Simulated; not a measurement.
# Li2NH at 2 levels of theory: results, times and hardware

The system is a periodic cell of composition Li2NH. A run at the r²SCAN level (32 atoms, 6×6×6 k mesh) needed 4.2 min, on 1 thread of an Arm Neoverse V2.

Cell: 32 atoms, space group Ima2, edges of 7.155 Å, angles of 120.3°, 89.3° and 120.5°, 8.05 Å³ per atom. Single points with forces, stress, populations and field gradients, run with an electronic-structure code. Settings: a 6×6×6 k mesh; no spin polarisation. Each run used 1 thread of an Arm Neoverse V2.
- PBE (plane waves to 420 eV with PAW): 2.1 min; gap 2.58 eV, pressure −0.6 GPa, largest force 0.126 eV/Å
- r²SCAN (plane waves to 500 eV with PAW): 4.2 min; gap 3.11 eV, pressure −2.6 GPa, largest force 0.306 eV/Å

No ratio is drawn from the two times, since the runs differ in settings.

The r²SCAN run was launched with `dft run input.yaml --threads 1 --pin off --max-ram 2560MiB --backend cpu --events-out ev --progress --plain --runs-dir out`.

Each time is the wall time of a single run on a shared host, where other jobs can slow it. The program was a development build of December 2026, and later builds may differ in speed. Gaps are read on the k mesh, which can miss the band edges. Results belong to these settings; their convergence is not shown here.
